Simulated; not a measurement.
# How long does PBE0 take for C3H4SSi?

C3H4SSi has 9 atoms, and is taken here with a charge of +1 and with spin multiplicity 2. A run at the PBE0/def2-mTZVP level (113 basis functions) took 16 s, on 2 threads of an Arm Neoverse V2. Every run below took under a minute.

Neighbour distances include: C–S 1.62 Å, Si–C 1.82 Å, C–C 1.21 to 1.40 Å, Si–H 1.48 Å. Single points with forces, computed with an electronic-structure code. Hardware for each run: 2 threads of an Arm Neoverse V2.

| Method | Basis | Energy (hartree) | Wall time | Notes |
| --- | --- | --- | --- | --- |
| PBE0 | def2-mTZVP (113 functions) | −803.62303 | 16 s | unrestricted |
| r²SCAN50-D4 | def2-mTZVPP (131 functions) | −805.41404 | 14 s | restricted open-shell; scalar-relativistic |

No ratio is drawn from the two times, since the runs differ in settings.

The PBE0/def2-mTZVP run was launched with `dft run in.yaml --threads 2 --pin off --events-out ev --progress --plain --max-ram 4352MiB`.

Times are wall-clock times, each measured once on a host shared with other jobs, which makes it rough. The program was a development build of December 2026, and later builds may differ in speed. Unless noted, its times include a search for a lower state from other starts. The results hold for the settings shown, and need not be converged.
